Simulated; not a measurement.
# How long does r²SCAN take for BSi2HS?

BSi2HS (SMILES B1[Si]#[Si]S1) has 5 atoms, and is taken here as neutral and with spin multiplicity 1. A run at the r²SCAN-D4/def2-SVP level (73 basis functions) needed 1.1 s, on 1 thread of an Intel Xeon 6975P-C (Granite Rapids). Every run below took under ten seconds.

Neighbour distances include: Si–S 2.33 Å, Si–Si 2.26 Å, B–S 1.78 Å, B–Si 1.94 Å. Single points, computed with an electronic-structure code. Each run used 1 thread of an Intel Xeon 6975P-C (Granite Rapids).

| Method | Basis | Energy (hartree) | Wall time | Notes |
| --- | --- | --- | --- | --- |
| r²SCAN-D4 | def2-SVP (73 functions) | −1002.16285 | 1.1 s | no search from other starts |
| HF | STO-3G (33 functions) | −989.25473 | 0.14 s |  |

No ratio is drawn from the two times, since the runs differ in settings.

The r²SCAN-D4/def2-SVP run was launched with `dft run input.yaml --threads 1 --pin off --max-ram 2610MiB --events-out events.jsonl --progress --plain --runs-dir runs`.

Times are wall-clock times, each measured once on a shared host, where other jobs can slow it. The times of the program are those of a development build of December 2026. Unless noted, its times include a search for a lower state from other starts. Results belong to these settings; their convergence is not shown here.
